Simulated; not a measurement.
# How long does r²SCAN take for ZnBSiCl?

ZnBSiCl (SMILES [Cl][Zn-]1[B]=[Si+]1) has 4 atoms, and is taken here as neutral and with spin multiplicity 3, which need not be its ground state. A run at the r²SCAN-D4/def2-SVP level (81 basis functions) needed 13 s, on 1 thread of an AMD EPYC (Zen 3). Every run below took under a minute.

Neighbour distances: Zn–Cl 2.22 Å, Zn–Si 2.71 Å, Zn–B 1.99 Å, B–Si 1.85 Å. Single points, run with an electronic-structure code. Settings: unrestricted. Each one ran with 1 thread of an AMD EPYC (Zen 3).
- r²SCAN-D4 (def2-SVP, 81 functions; no search from other starts): 13 s; energy −2553.24058 hartree
- HF (STO-3G, 41 functions): 59 s; energy −2521.93696 hartree

No ratio is drawn from the two times, since the runs differ in settings. ⟨S²⟩ of the unrestricted determinant reaches 3.58, against 2.00 for a pure spin state.

The r²SCAN-D4/def2-SVP run was launched with `dft run input.yaml --threads 1 --pin off --max-ram 2610MiB --events-out events.jsonl --progress --plain --runs-dir runs`.

Times are wall-clock times, each measured once on a shared host, where other jobs can slow it. The times of the program are those of a development build of December 2026. Unless noted, its times include a search for a lower state from other starts. The results hold for the settings shown, and need not be converged.
